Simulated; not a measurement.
# Sr8HfZr7O24: results and run times by method

The system is a periodic cell of composition Sr8HfZr7O24. A run at the r²SCAN level (40 atoms, 1×1×1 shifted k mesh) needed 3.7 s, on one NVIDIA GB300 GPU and 8 threads of an Arm Neoverse V2. Every run below took under a minute.

Cell: 40 atoms, space group P-1, edges of 8.171 Å, angles of 90°, 13.64 Å³ per atom. Single point with forces, populations and analysis of states, computed with an electronic-structure code. Settings: plane waves to 500 eV with PAW; a 1×1×1 shifted k mesh; no spin polarisation; symmetry off. r²SCAN took 3.7 s on one NVIDIA GB300 GPU and 8 threads of an Arm Neoverse V2. Result: gap 4.96 eV, largest force 0.075 eV/Å.

Starting cell: 40 atoms, space group P1, edges of 8.254 Å, angles of 90°, 14.06 Å³ per atom. Relaxation of the atoms and part of the cell, run with an electronic-structure code. Further output: populations. Settings: plane waves to 420 eV with PAW; a 1×1×1 shifted k mesh; no spin polarisation; symmetry off. PBEsol took 14 s on one NVIDIA GB300 GPU and 8 threads of an Arm Neoverse V2. Result: relaxed volume 13.64 Å³/atom, gap 4.38 eV.

The r²SCAN run was launched with `dft run in.yaml --threads 8 --pin off --max-ram 118750MiB --runs-dir r --events-out ev --progress --plain --backend cuda --devices 0,`.

Each time is the wall time of a single run on a shared host, where other jobs can slow it. Other jobs may have used the GPU too. The times of the program are those of a development build of December 2026. Gaps are read on the k mesh, which can miss the band edges. The 1×1×1 mesh is coarse, and a denser one would cost more. The results hold for the settings shown, and need not be converged.
